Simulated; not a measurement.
# Timings for CH4AlBSn: HF and r²SCAN

CH4AlBSn has 8 atoms, and is taken here as neutral and with spin multiplicity 1. A run at the r²SCAN-D4/def2-SVP level (92 basis functions) finished in 6.6 s, on 1 thread of an AMD EPYC (Zen 3).

Neighbour distances include: Al–Sn 2.63 Å, Sn–C 2.15 Å, Al–C 2.06 Å, B–C 1.38 Å. Single points, run with an electronic-structure code. Each one ran with 1 thread of an AMD EPYC (Zen 3).

| Method | Basis | Energy (hartree) | Wall time | Notes |
| --- | --- | --- | --- | --- |
| r²SCAN-D4 | def2-SVP (92 functions) | −521.89548 | 6.6 s | no search from other starts; core potential |
| HF | STO-3G (50 functions) | −6266.24143 | 2.1 s |  |

No cost ratio is given, since the runs differ in settings.

The r²SCAN-D4/def2-SVP run was launched with `dft run input.yaml --threads 1 --pin off --max-ram 2610MiB --events-out events.jsonl --progress --plain --runs-dir runs`.

Times are wall-clock times, each measured once on a host shared with other jobs, which makes it rough. The times of the program are those of a development build of December 2026. Unless noted, its times include a search for a lower state from other starts. Results belong to these settings; their convergence is not shown here.
